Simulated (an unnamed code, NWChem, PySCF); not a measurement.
# Timings for AlB2SiH5O: LDA, CCSD(T) and more

AlB2SiH5O (SMILES B[O][Al]1[BH][SiH2]1) has 10 atoms, and is taken here as neutral and with spin multiplicity 1. A run at the CCSD(T)/def2-TZVPP level (247 basis functions) took 11 min in the unnamed code, on 2 threads of an Arm Neoverse V1.

Neighbour distances include: Al–Si 2.45 Å, Al–O 1.69 Å, B–Si 1.86 Å, Al–B 1.99 Å. Single points, computed with the unnamed code. Hardware for each run: 2 threads of an Arm Neoverse V1.

| Method | Basis | Energy (hartree) | Correlation energy (hartree) | HOMO–LUMO gap (eV) | Dipole (D) | Wall time | Notes |
| --- | --- | --- | --- | --- | --- | --- | --- |
| LDA | def2-TZVPP (247 functions) | −656.58944 | – | 3.32 | – | 2.2 s |  |
| BLYP-D4 | def2-TZVPP (247 functions) | −659.90625 | – | 3.33 | – | 3.8 s |  |
| B97M-V | def2-TZVPP (247 functions) | −659.80575 | – | 3.75 | – | 19 s |  |
| r²SCAN-D4 | def2-TZVPP (247 functions) | −659.80804 | – | 3.78 | 0.98 | 9.5 s | also forces |
| HF | def2-TZVPD (245 functions) | −658.06419 | – | – | 1.25 | 7.0 s | also forces |
| HSE06-D4 | def2-TZVPP (247 functions) | −659.52415 | – | 4.25 | – | 8.0 s |  |
| LC-ωPBE | def2-TZVPP (247 functions) | −659.65107 | – | 9.27 | – | 5.0 s |  |
| PBE0-D4 | def2-TZVPP (247 functions) | −659.54437 | – | 5.00 | – | 6.0 s |  |
| PBE-QIDH | def2-TZVPP (247 functions) | −659.34225 | – | – | – | 11 s | 13 frozen orbitals |
| MP2 | def2-QZVPP (461 functions) | −658.76918 | −0.68282 | – | – | 50 s | 13 frozen orbitals |
| RPA@PBE | def2-TZVPP (247 functions) | −659.11409 | −1.10911 | – | – | 14 s | 13 frozen orbitals |
| CCSD(T) | def2-TZVPP (247 functions) | −658.77627 | −0.71141 | – | – | 11 min | 13 frozen orbitals |

At the same numerical settings on the same kind of machine, PBE-QIDH/def2-TZVPP took about 5.0 times as long as LDA/def2-TZVPP, RPA@PBE/def2-TZVPP about 6.1 times and CCSD(T)/def2-TZVPP about 310 times. No ratio to LDA/def2-TZVPP is drawn for r²SCAN-D4/def2-TZVPP or MP2/def2-QZVPP, since the runs differ in settings.

Neighbour distances include: Al–Si 2.45 Å, Al–O 1.69 Å, B–Si 1.86 Å, Al–B 1.99 Å. Single point, run with PySCF 2.14.0. Settings: ANO-RCC-VDZP (103 functions); sfX2C. G₀W₀@BLYP on 1 thread of an Arm Neoverse V1. Result: HOMO–LUMO gap 8.18 eV.

The GW gap is that between quasiparticle levels.

The geometry is the same as just above. Single points, computed with NWChem 7.3.0. Hardware for each run: 1 thread of an AMD EPYC 9R45 (Zen 5).

| Method | Basis | Energy (hartree) | Correlation energy (hartree) | HOMO–LUMO gap (eV) | Dipole (D) | Notes |
| --- | --- | --- | --- | --- | --- | --- |
| r²SCAN | 6-31G (63 functions) | −659.61337 | – | 3.92 | 1.04 | also forces |
| HF | def2-SVP (103 functions) | −657.72863 | – | 9.63 | 1.31 | also forces |
| PBE0 | def2-SVP (103 functions) | −659.20525 | – | 5.08 | 1.08 | also forces |
| CCSD | pcseg-1 (103 functions) | −658.45221 | −0.54578 | – | – | 13 frozen orbitals |

No ratio to r²SCAN/6-31G is drawn for PBE0/def2-SVP or CCSD/pcseg-1, since the runs differ in settings.

The CCSD(T)/def2-TZVPP run was launched with `dft run in.yaml --threads 2 --pin off --events-out ev --progress --plain --max-ram 4352MiB`.

Each time is the wall time of a single run on a shared host, where other jobs can slow it. The times of the unnamed code are those of a development build of December 2026. Unless noted, its times include a search for a lower state from other starts. The results hold for the settings shown, and need not be converged.
